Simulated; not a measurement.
# Timings for C4H12B2: HF and r²SCAN

C4H12B2 (SMILES BC(B)C(C)C) has 18 atoms, and is taken here as neutral and with spin multiplicity 1. A run at the r²SCAN-D4/def2-SVP level (144 basis functions) needed 0.58 s, on 4 threads of an AMD EPYC 9R45 (Zen 5). Every run below took under ten seconds.

Neighbour distances: C–C 1.53 to 1.54 Å, B–C 1.57 Å, C–H 1.09 to 1.10 Å, B–H 1.17 Å. Single points, run with an electronic-structure code. Hardware for each run: 4 threads of an AMD EPYC 9R45 (Zen 5).

| Method | Basis | Energy (hartree) | Wall time | Notes |
| --- | --- | --- | --- | --- |
| r²SCAN-D4 | def2-SVP (144 functions) | −209.00324 | 0.58 s | no search from other starts |
| HF | STO-3G (42 functions) | −205.34613 | 0.10 s |  |

No ratio is drawn from the two times, since the runs differ in settings.

The r²SCAN-D4/def2-SVP run was launched with `dft run input.yaml --threads 4 --pin off --max-ram 7830MiB --events-out events.jsonl --progress --plain --runs-dir runs`.

Each time is the wall time of a single run on a shared host, where other jobs can slow it. The times of the program are those of a development build of December 2026. Unless noted, its times include a search for a lower state from other starts. Results belong to these settings; their convergence is not shown here.
